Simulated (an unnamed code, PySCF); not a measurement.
# The cost of calculations on CH3Cl3SSi

CH3Cl3SSi (SMILES CS[Si](Cl)(Cl)Cl) has 9 atoms, and is taken here as neutral and with spin multiplicity 1. A run at the CCSD(T)/def2-TZVPP level (283 basis functions) finished in 5.3 min in the unnamed code, on 4 threads of an Arm Neoverse V2.

Neighbour distances: Si–Cl 2.03 to 2.04 Å, Si–S 2.09 Å, C–S 1.82 Å, C–H 1.09 Å. Single points, run with the unnamed code. Each one ran with 4 threads of an Arm Neoverse V2.

| Method | Basis | Energy (hartree) | Correlation energy (hartree) | HOMO–LUMO gap (eV) | Dipole (D) | Wall time | Notes |
| --- | --- | --- | --- | --- | --- | --- | --- |
| LDA | def2-TZVPP (283 functions) | −2101.12018 | – | 4.80 | – | 1.6 s |  |
| revPBE-D4 | def2-TZVPP (283 functions) | −2108.10201 | – | 4.98 | – | 2.5 s |  |
| B97M-V | def2-TZVPP (283 functions) | −2107.94507 | – | 5.63 | – | 13 s |  |
| r²SCAN-D4 | def2-TZVPP (283 functions) | −2108.31175 | – | 5.50 | 2.06 | 6.0 s | also forces |
| CAM-B3LYP-D4 | def2-TZVPP (283 functions) | −2108.51417 | – | 9.55 | – | 7.0 s |  |
| HSE06-D4 | def2-TZVPP (283 functions) | −2107.68448 | – | 6.34 | – | 7.0 s |  |
| PBE0-D4 | def2-TZVPP (283 functions) | −2107.72421 | – | 7.12 | – | 6.5 s |  |
| B2PLYP | def2-TZVPP (283 functions) | −2107.79749 | – | – | – | 8.5 s | 26 frozen orbitals |
| MP2 | def2-QZVPP (497 functions) | −2106.03662 | −1.12848 | – | – | 29 s | 26 frozen orbitals |
| RPA@PBE | def2-TZVPP (283 functions) | −2106.47260 | −1.69927 | – | – | 7.0 s | 26 frozen orbitals |
| CCSD(T) | def2-TZVPP (283 functions) | −2106.00007 | −1.15194 | – | – | 5.3 min | 26 frozen orbitals |

On like hardware and at like settings, B2PLYP/def2-TZVPP took about 5.5 times as long as LDA/def2-TZVPP, RPA@PBE/def2-TZVPP about 4.5 times and CCSD(T)/def2-TZVPP about 200 times. No ratio to LDA/def2-TZVPP is drawn for r²SCAN-D4/def2-TZVPP or MP2/def2-QZVPP, since the runs differ in settings.

Another geometry was used too. Neighbour distances: Si–Cl 2.04 to 2.05 Å, Si–S 2.10 Å, C–S 1.83 Å, C–H 1.10 Å. NMR calculations, computed with PySCF 2.14.0 (with in-house routines). Settings: pcSseg-1 (152 functions); density fitting. Each run used 1 thread of an Intel Xeon 6975P-C (Granite Rapids).

| Method | Mean C shielding (ppm) | Mean H shielding (ppm) | HOMO–LUMO gap (eV) | Notes |
| --- | --- | --- | --- | --- |
| KT2 | 167.1 | 28.99 | 4.87 |  |
| PBE0 | 169.5 | 29.12 | 7.16 | also field gradients and fields on a grid |

The CCSD(T)/def2-TZVPP run was launched with `dft run in.yaml --threads 4 --pin off --events-out ev --progress --plain --max-ram 11315MiB`.

Times are wall-clock times, each measured once on a shared host, where other jobs can slow it. The unnamed code was a development build of December 2026, and later builds may differ in speed. Unless noted, its times include a search for a lower state from other starts. Results belong to these settings; their convergence is not shown here.
